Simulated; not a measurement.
# Timings for AlGeH5O2: HF and r²SCAN

AlGeH5O2 has 9 atoms, and is taken here as neutral and with spin multiplicity 1. A run at the r²SCAN-D4/def2-SVP level (103 basis functions) needed 1.6 s, on 2 threads of an Intel Xeon at 2.7 GHz.

Neighbour distances include: Al–Ge 2.78 Å, Ge–O 1.63 Å, Al–O 1.64 to 1.85 Å, Al–H 1.53 to 1.71 Å. No bond of normal length joins AlGeH3O2, H and H, which come within 0.82 Å. Single points, computed with an electronic-structure code. Each run used 2 threads of an Intel Xeon at 2.7 GHz.

| Method | Basis | Energy (hartree) | Wall time | Notes |
| --- | --- | --- | --- | --- |
| r²SCAN-D4 | def2-SVP (103 functions) | −2472.35976 | 1.6 s | no search from other starts |
| HF | STO-3G (42 functions) | −2441.28536 | 0.27 s |  |

No cost ratio is given, since the runs differ in settings.

The r²SCAN-D4/def2-SVP run was launched with `dft run input.yaml --threads 2 --pin off --max-ram 4350MiB --events-out events.jsonl --progress --plain --runs-dir runs`.

Each time is the wall time of a single run on a host shared with other jobs, which makes it rough. The times of the program are those of a development build of December 2026. Unless noted, its times include a search for a lower state from other starts. Results belong to these settings; their convergence is not shown here.
